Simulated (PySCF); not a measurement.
# C12H11NO2: results and run times by method

C12H11NO2 (SMILES COc1ccccc1C(=O)c1ccc[nH]1) has 26 atoms, and is taken here as neutral and with spin multiplicity 1. An NMR calculation at the B3LYP/pcSseg-1 level (310 basis functions) took 2.1 min in PySCF, on 1 thread of an Intel Xeon Platinum 8375C (Ice Lake). Every run below took under five minutes.

Neighbour distances include: C–O 1.22 to 1.41 Å, C–N 1.34 to 1.37 Å, C–C 1.38 to 1.49 Å, N–H 1.01 Å. NMR calculations, run with PySCF 2.14.0 (with in-house routines). Settings: pcSseg-1 (310 functions); density fitting. Each run used 1 thread of an Intel Xeon Platinum 8375C (Ice Lake).

| Method | Mean C shielding (ppm) | Mean H shielding (ppm) | HOMO–LUMO gap (eV) | Wall time |
| --- | --- | --- | --- | --- |
| PBE | 54.7 | 25.37 | 3.25 | 3.1 min |
| B3LYP | 51.1 | 25.54 | 4.70 | 2.1 min |
| PBE0 | 56.9 | 25.35 | 5.08 | 2.3 min |

At the same numerical settings on the same kind of machine, B3LYP took about 0.67 times as long as PBE. A ratio under one can come from fewer iterations or a quieter host. No ratio to PBE is drawn for PBE0, because of possibly different loads on the hosts.

Each time is the wall time of a single run on a shared host, where other jobs can slow it. The results hold for the settings shown, and need not be converged.
